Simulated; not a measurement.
What PBE and CCSD(T) cost for C2H6AlClO2

C2H6AlClO2 (SMILES C[O][Al]([Cl])[O]C) has 12 atoms, and is taken here as neutral and with spin multiplicity 1. A run at the CCSD(T)/def2-TZVPP level (292 basis functions) took 9.5 s, on one NVIDIA H100 GPU and 2 threads of an AMD EPYC 7R13 (Zen 3).

Neighbour distances: Al–Cl 2.08 Å, Al–O 1.67 Å, C–O 1.40 Å, C–H 1.09 to 1.10 Å. Single points, computed with an electronic-structure code. Each one ran with one NVIDIA H100 GPU and 2 threads of an AMD EPYC 7R13 (Zen 3).

Method     Basis                       Energy (hartree)  Correlation energy (hartree)  HOMO–LUMO gap (eV)  Dipole (D)  Wall time  Notes
PBE-D4     def2-TZVPP (292 functions)  −932.58821        –                             5.28                1.73        3.9 s      also forces
r²SCAN-D4  def2-TZVPP (292 functions)  −933.00458        –                             6.07                1.79        4.4 s      also forces
PBE0-D4    def2-TZVPP (292 functions)  −932.66123        –                             7.72                –           3.7 s
ωB97M-V    def2-TZVPP (292 functions)  −933.05622        –                             11.76               1.79        9.0 s      also forces
ωB97X-V    def2-TZVPP (292 functions)  −932.99934        –                             12.18               –           6.5 s
B2PLYP     def2-TZVPP (292 functions)  −932.76861        –                             –                   –           4.8 s      14 frozen orbitals
MP2        def2-QZVPP (548 functions)  −931.85973        −1.16366                      –                   –           6.0 s      14 frozen orbitals
CCSD(T)    def2-TZVPP (292 functions)  −931.82965        −1.16504                      –                   –           9.5 s      14 frozen orbitals

No ratio to PBE-D4/def2-TZVPP is drawn for the higher levels, because of different settings or a GPU on a shared host.

The CCSD(T)/def2-TZVPP run was launched with:
    dft run in.yaml --threads 2 --pin off --events-out ev --progress --plain --max-ram 22528MiB --backend cuda --devices 0, --max-vram 18GiB

Each time is the wall time of a single run on a shared host, where other jobs can slow it. Other jobs may have used the GPU too. The times of the program are those of a development build of December 2026. Unless noted, its times include a search for a lower state from other starts. The results hold for the settings shown, and need not be converged.
